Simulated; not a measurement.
# What PBE and r²SCAN cost for HfVGe

The system is a crystal of composition HfVGe. A run at the r²SCAN level (6 atoms, 10×10×6 k mesh) needed 55 s, on 1 thread of an AMD EPYC 7B13 (Zen 3).

Cell: 6 atoms, space group P4/nmm, edges of 3.680, 3.680 and 7.248 Å, angles of 90°, 16.36 Å³ per atom. Single points with forces and stress, computed with an electronic-structure code. Settings: a 10×10×6 k mesh; no spin polarisation. Each one ran with 1 thread of an AMD EPYC 7B13 (Zen 3).

| Method | Basis | Gap (eV) | Pressure (GPa) | Largest force (eV/Å) | Wall time | Notes |
| --- | --- | --- | --- | --- | --- | --- |
| PBE | PAW, 420 eV | none | 2.8 | 0.031 | 30 s | also populations and fields on a grid |
| r²SCAN | PAW, 500 eV | none | 0.3 | 0.056 | 55 s |  |

No cost ratio is given, since the runs differ in settings.

The r²SCAN run was launched with `dft run input.yaml --threads 1 --pin off --max-ram 2560MiB --backend cpu --events-out ev --progress --plain --runs-dir out`.

Each time is the wall time of a single run on a shared host, where other jobs can slow it. The times of the program are those of a development build of December 2026. Results belong to these settings; their convergence is not shown here.
